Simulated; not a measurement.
# Timings for Be4ZnSe: PBE and r²SCAN

The system is a crystal of composition Be4ZnSe. A run at the r²SCAN level (6 atoms, 10×10×6 k mesh) finished in 2.0 min, on 1 thread of an Intel Xeon at 2.5 GHz (Skylake/Cascade Lake). Every run below took under ten minutes.

Cell: 6 atoms, space group Cm, edges of 3.734, 3.734 and 6.568 Å, angles of 90.5°, 90.5° and 59.7°, 13.18 Å³ per atom. Single points with forces and stress, computed with an electronic-structure code. Settings: a 10×10×6 k mesh; no spin polarisation. Each run used 1 thread of an Intel Xeon at 2.5 GHz (Skylake/Cascade Lake).
- PBE (plane waves to 420 eV with PAW; also bands on a path, DOS, Bader charges, populations and fields on a grid): 8.0 min; no gap, pressure 0.0 GPa, largest force 0.009 eV/Å
- r²SCAN (plane waves to 500 eV with PAW): 2.0 min; no gap, pressure −0.8 GPa, largest force 0.069 eV/Å

No cost ratio is given, since the runs differ in settings.

The r²SCAN run was launched with `dft run input.yaml --threads 1 --pin off --max-ram 2560MiB --backend cpu --events-out ev --progress --plain --runs-dir out`.

Times are wall-clock times, each measured once on a host shared with other jobs, which makes it rough. The program was a development build of December 2026, and later builds may differ in speed. The results hold for the settings shown, and need not be converged.
